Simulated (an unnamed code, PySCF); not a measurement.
# C3H11N3Si: results and run times by method

C3H11N3Si (SMILES NC[SiH]1NCCN1) has 18 atoms, and is taken here as neutral and with spin multiplicity 1. A TDDFT calculation at the PBE0/def2-SVPD level (232 basis functions) finished in 35 s in PySCF, on 1 thread of an Arm Neoverse V1.

Neighbour distances include: Si–N 1.72 Å, Si–C 1.90 Å, C–N 1.45 to 1.47 Å, C–C 1.53 Å. TDDFT calculations with polarisability, computed with PySCF 2.14.0 (with in-house routines). Settings: def2-SVPD (232 functions); density fitting. Each run used 1 thread of an Arm Neoverse V1.
- B97-D (6 singlets; continuum solvent, tetrahydrofuran): 27 s; lowest singlet excitation 4.92 eV, HOMO–LUMO gap 4.88 eV
- PBE0 (6 singlets and 2 triplets): 35 s; lowest singlet excitation 5.31 eV, HOMO–LUMO gap 6.64 eV

No cost ratio is given, since the runs differ in settings.

Another geometry was used too. Neighbour distances include: Si–N 1.71 to 1.72 Å, Si–C 1.90 Å, C–N 1.45 to 1.46 Å, C–C 1.54 Å. Single point, computed with the unnamed code. Settings: def2-SVP (157 functions); no search from other starts. r²SCAN-D4 result: energy −574.21908 hartree.

The r²SCAN-D4/def2-SVP run was launched with `dft run input.yaml --threads 4 --pin off --max-ram 7830MiB --events-out events.jsonl --progress --plain --runs-dir runs`.

Times are wall-clock times, each measured once on a shared host, where other jobs can slow it. The unnamed code was a development build of December 2026. The results hold for the settings shown, and need not be converged.
